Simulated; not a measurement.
# PaS: results and run times by method

The system is a crystal of composition PaS. A relaxation at fixed volume at the r²SCAN level (2 atoms, 12×12×10 k mesh) finished in 1.8 min, on 2 threads of an Arm Neoverse V1. Every run below took under five minutes.

Starting cell: 2 atoms, space group P-6m2, edges of 3.588, 3.588 and 3.865 Å, angles of 90°, 90° and 120°, 21.54 Å³ per atom. Relaxations at fixed volume, run with an electronic-structure code. Further output: populations. Settings: a 12×12×10 k mesh; spin-polarised. Hardware for each run: 2 threads of an Arm Neoverse V1.

| Method | Basis | Gap (eV) | Net moment (μB) | Wall time | Notes |
| --- | --- | --- | --- | --- | --- |
| PBE | PAW, 420 eV | none | 0.07 | 64 s | started from an earlier run |
| r²SCAN | PAW, 500 eV | none | 0.24 | 1.8 min |  |

No cost ratio is given, since the runs differ in settings.

The r²SCAN run was launched with `dft run input.yaml --threads 2 --pin off --max-ram 3072MiB --backend cpu --events-out ev --progress --plain --runs-dir out`.

Each time is the wall time of a single run on a host shared with other jobs, which makes it rough. The times of the program are those of a development build of December 2026. With spin, its times can include a search for a lower state. Results belong to these settings; their convergence is not shown here.
